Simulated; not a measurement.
# What PBE and CCSD(T) cost for Na2I

Na2I has 3 atoms, and is taken here with a charge of +1 and with spin multiplicity 5, which need not be its ground state. A run at the CCSD(T)/def2-TZVPP level (114 basis functions) took 17 s, on 4 threads of an Arm Neoverse V1, building on an earlier run. Every run below took under a minute.

No bond of normal length joins Na, Na and I, which come within 4.55 Å. Single points, computed with an electronic-structure code. Settings: unrestricted; no search from other starts. Each one ran with 4 threads of an Arm Neoverse V1.

| Method | Basis | Energy (hartree) | Correlation energy (hartree) | Wall time | Notes |
| --- | --- | --- | --- | --- | --- |
| LDA | def2-TZVP (114 functions) | −619.73155 | – | 1.7 s | core potential; started from an earlier run |
| PBE-D4 | def2-TZVP (114 functions) | −621.62418 | – | 3.3 s | core potential; started from an earlier run |
| r²SCAN-D4 | def2-TZVP (114 functions) | −621.91699 | – | 28 s | core potential; started from an earlier run |
| HF | STO-3G (45 functions) | −7169.74305 | – | 1.1 s |  |
| r²SCAN0-D4 | def2-TZVP (114 functions) | −621.88088 | – | 9.5 s | core potential; started from an earlier run |
| r²SCANh-D4 | def2-TZVP (114 functions) | −621.90245 | – | 27 s | core potential; started from an earlier run |
| ωB97M-V | def2-TZVP (114 functions) | −621.80711 | – | 22 s | core potential; started from an earlier run |
| PBE-QIDH | def2-TZVP (114 functions) | −621.44863 | – | 4.4 s | 6 frozen orbitals; core potential; started from an earlier run |
| MP2 | def2-TZVP (114 functions) | −620.79526 | −0.76869 | 1.4 s | 6 frozen orbitals; core potential; started from an earlier run |
| RPA@PBE | def2-TZVP (114 functions) | −621.07882 | −1.06913 | 3.9 s | 6 frozen orbitals; core potential; started from an earlier run |
| CCSD(T) | def2-TZVPP (114 functions) | −620.79601 | −0.76944 | 17 s | 6 frozen orbitals; core potential; started from an earlier run |

No ratio to PBE-D4/def2-TZVP is drawn for the higher levels, because of different settings or a start from an earlier run.

The CCSD(T)/def2-TZVPP run was launched with `dft run in.yaml --threads 4 --pin off --events-out ev --progress --plain --max-ram 3916MiB`.

Each time is the wall time of a single run on a shared host, where other jobs can slow it. The times of the program are those of a development build of December 2026. Results belong to these settings; their convergence is not shown here.
